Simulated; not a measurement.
# ZrAlH3O4Cl2 at 10 levels of theory: results, times and hardware

ZrAlH3O4Cl2 has 11 atoms, and is taken here as neutral and with spin multiplicity 1. A run at the CCSD(T)/def2-TZVPP level finished in 22 s, on one NVIDIA H100 GPU and 2 threads of an AMD EPYC 7R13 (Zen 3).

Neighbour distances include: Zr–Al 2.89 Å, Zr–O 1.89 to 2.11 Å, Al–Cl 2.11 Å, Al–O 1.78 to 1.90 Å. Single points, run with an electronic-structure code. Settings: def2-TZVPP; core potential.

| Method | Energy (hartree) | Dipole (D) | Wall time | Hardware | Notes |
| --- | --- | --- | --- | --- | --- |
| LDA | −1507.00521 | 6.34 | 3.7 s | 8 threads, AMD EPYC 7R43 (Zen 3) | also forces |
| PBE-D4 | −1512.46509 | 6.31 | 5.6 s | 8 threads, AMD EPYC 7R43 (Zen 3) | also forces |
| B97M-V | −1512.89143 | 6.48 | 15 s | 8 threads, AMD EPYC 7R43 (Zen 3) | also forces |
| r²SCAN-D4 | −1513.07474 | 6.50 | 9.6 s | 8 threads, AMD EPYC 7R43 (Zen 3) | also forces |
| B3LYP-D4 | −1513.35466 | 6.50 | 12 s | 8 threads, AMD EPYC 7R43 (Zen 3) | also forces |
| PBE0-D4 | −1512.52739 | 6.54 | 11 s | 8 threads, AMD EPYC 7R43 (Zen 3) | also forces |
| ωB97M-V | −1513.05154 | 6.63 | 25 s | 8 threads, AMD EPYC 7R43 (Zen 3) | also forces |
| PBE-QIDH | −1512.17535 | – | 13 s | 8 threads, AMD EPYC 7R43 (Zen 3) |  |
| MP2 | −1511.09664 | – | 12 s | 8 threads, AMD EPYC 7R43 (Zen 3) |  |
| CCSD(T) | −1511.19403 | – | 22 s | 1 × NVIDIA H100 + 2 threads, AMD EPYC 7R13 (Zen 3) |  |

On like hardware and at like settings, r²SCAN-D4 took about 1.7 times as long as PBE-D4, and ωB97M-V about 4.4 times. No ratio to PBE-D4 is drawn for PBE-QIDH, MP2 or CCSD(T), since the runs differ in hardware or settings.

The MP2 run was launched with `dft run input.yaml --threads 8 --pin off --max-ram 18432MiB --backend cpu --events-out ev --progress --plain --runs-dir out`.

Times are wall-clock times, each measured once on a host shared with other jobs, which makes it rough. Other jobs may have used the GPU too. The times of the program are those of a development build of December 2026. Unless noted, its times include a search for a lower state from other starts. The results hold for the settings shown, and need not be converged.
